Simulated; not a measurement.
# BHF2 at 11 levels of theory: results, times and hardware

BHF2 has 4 atoms, and is taken here with a charge of −1 and with spin multiplicity 2. A run at the CCSD(T)/def2-TZVPP level (107 basis functions) needed 14 s, on 1 thread of an Intel Xeon Platinum 8259CL (Cascade Lake). Every run below took under a minute.

Neighbour distances: B–F 1.42 Å, B–H 1.26 Å. Single points, computed with an electronic-structure code. Settings: def2-TZVPP (107 functions); unrestricted. Each one ran with 1 thread of an Intel Xeon Platinum 8259CL (Cascade Lake).

| Method | Energy (hartree) | Correlation energy (hartree) | Wall time | Notes |
| --- | --- | --- | --- | --- |
| PBE | −225.07899 | – | 2.0 s |  |
| SVWN5 | −223.76104 | – | 1.5 s |  |
| r²SCAN | −225.21325 | – | 3.6 s |  |
| HF | −224.30354 | – | 0.95 s |  |
| B3LYP | −225.32014 | – | 2.4 s |  |
| PBE0-D4 | −225.08381 | – | 2.7 s |  |
| ωB97M-V | −225.24448 | – | 6.6 s |  |
| B2PLYP | −225.17959 | – | 4.5 s | 3 frozen orbitals |
| MP2 | −224.91375 | −0.61021 | 1.6 s | 3 frozen orbitals |
| RPA@PBE | −225.20705 | −0.93999 | 3.3 s | 3 frozen orbitals |
| CCSD(T) | −224.94052 | −0.63699 | 14 s | 3 frozen orbitals |

No ratio to PBE is drawn for the higher levels, because of different settings or searches for a lower state. MP2 gives 96 % of the correlation energy of CCSD(T).

The CCSD(T) run was launched with `dft run run.yaml --threads 1 --pin off --max-ram 3480MiB --events-out events.jsonl --progress --plain --runs-dir runs`.

Each time is the wall time of a single run on a host shared with other jobs, which makes it rough. The program was a development build of December 2026, and later builds may differ in speed. Unless noted, its times include a search for a lower state from other starts. Results belong to these settings; their convergence is not shown here.
